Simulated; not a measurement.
# What LDA and B3LYP cost for C3H4FNO

C3H4FNO (SMILES NC1(O)C=C1F) has 10 atoms, and is taken here as neutral and with spin multiplicity 1. A geometry optimisation at the B3LYP-D4/cc-pVDZ level (104 basis functions) took 40 s, on 2 threads of an Arm Neoverse V1. Every run below took under a minute.

Neighbour distances at the start include: C–F 1.34 Å, C–O 1.41 Å, C–N 1.43 Å, C–C 1.38 to 1.46 Å. Geometry optimisations, run with an electronic-structure code.

| Method | Basis | Energy (hartree) | Dipole (D) | Wall time | Hardware | Notes |
| --- | --- | --- | --- | --- | --- | --- |
| LDA | def2-SVP (104 functions) | −343.50632 | 1.34 | 12 s | 2 threads, Intel Xeon Platinum 8581C (Emerald Rapids) |  |
| revPBE-D4 | STO-3G (34 functions) | −341.72740 | 1.66 | 22 s | 1 thread, Arm Neoverse V2 | no search from other starts |
| B3LYP-D4 | cc-pVDZ (104 functions) | −346.45452 | 1.39 | 40 s | 2 threads, Arm Neoverse V1 |  |

No ratio to LDA/def2-SVP is drawn for B3LYP-D4/cc-pVDZ, since the runs differ in hardware and settings.

The B3LYP-D4/cc-pVDZ run was launched with `dft run input.yaml --threads 2 --pin off --max-ram 3072MiB --backend cpu --events-out ev --progress --plain --runs-dir out`.

Times are wall-clock times, each measured once on a shared host, where other jobs can slow it. The times of the program are those of a development build of December 2026. Unless noted, its times include a search for a lower state from other starts. The results hold for the settings shown, and need not be converged.
